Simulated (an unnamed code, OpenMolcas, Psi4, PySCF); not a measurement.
# The cost of calculations on WOF4

WOF4 has 6 atoms, and is taken here with a charge of +1 and with spin multiplicity 2. A run at the CCSD(T)/def2-SVP level (102 basis functions) finished in 5.9 min in the unnamed code, on 1 thread of an Intel Xeon 6975P-C (Granite Rapids).

Neighbour distances: W–F 1.85 Å, W–O 1.67 Å. Single points, run with the unnamed code. Settings: def2-SVP (102 functions); unrestricted; core potential. Hardware for each run: 1 thread of an Intel Xeon 6975P-C (Granite Rapids).

| Method | Energy (hartree) | Correlation energy (hartree) | Wall time | Notes |
| --- | --- | --- | --- | --- |
| PBE | −540.70684 | – | 49 s |  |
| revPBE | −541.02147 | – | 50 s |  |
| r²SCAN | −540.92637 | – | 73 s |  |
| HF | −538.30883 | – | 32 s |  |
| B3LYP | −541.08242 | – | 58 s |  |
| BHLYP | −540.69895 | – | 29 s |  |
| PBE0 | −540.58705 | – | 30 s |  |
| MP2 | −539.58031 | −1.27148 | 25 s | 5 frozen orbitals |
| CCSD(T) | −539.59946 | −1.29063 | 5.9 min | 5 frozen orbitals |

No ratio to PBE is drawn for the higher levels, because of different settings or searches for a lower state. MP2 gives 99 % of the correlation energy of CCSD(T).

The geometry is the same as above. Single points, computed with Psi4 1.11. Settings: def2-SVP (102 functions); unrestricted; core potential.

| Method | Energy (hartree) | Correlation energy (hartree) | Notes |
| --- | --- | --- | --- |
| M06-L | −541.06253 | – | also forces |
| HF | −538.27890 | – | also forces |
| PBE0 | −540.58705 | – | also forces |
| DSD-PBEP86 | −540.01084 | – | 5 frozen orbitals; density fitting for correlation |
| MP2 | −539.55316 | −1.27427 | 5 frozen orbitals |
| MP3 | −539.47553 | −1.19664 | 5 frozen orbitals |

At the same numerical settings on the same kind of machine, PBE0 took about as long as M06-L. No ratio to M06-L is drawn for DSD-PBEP86, MP2 or MP3, since the runs differ in hardware and settings.

The geometry is the same as above. Single points, computed with PySCF 2.14.0. Settings: def2-SVP (102 functions); unrestricted; core potential. Hardware for each run: 1 thread of an Arm Neoverse V2.

| Method | Energy (hartree) | Notes |
| --- | --- | --- |
| BLYP | −541.07285 |  |
| r²SCAN | −540.92637 |  |
| PBE0 | −540.58659 |  |
| B2PLYP | −540.55019 | 5 frozen orbitals |

The geometry is the same as above. Single points, computed with OpenMolcas 26.06. Settings: def2-SVP (102 functions); unrestricted; core potential. Each run used 1 thread of an Intel Xeon Platinum 8259CL (Cascade Lake).

| Method | Energy (hartree) |
| --- | --- |
| PBE | −540.70684 |
| r²SCAN | −540.92638 |
| HF | −538.30883 |
| PBE0 | −540.58659 |

The CCSD(T) run was launched with `dft run job.yaml --threads 1 --pin off --max-ram 3480MiB --events-out events.jsonl --progress --plain --runs-dir runs`.

Times are wall-clock times, each measured once on a host shared with other jobs, which makes it rough. The unnamed code was a development build of December 2026, and later builds may differ in speed. Unless noted, its times include a search for a lower state from other starts. The results hold for the settings shown, and need not be converged.
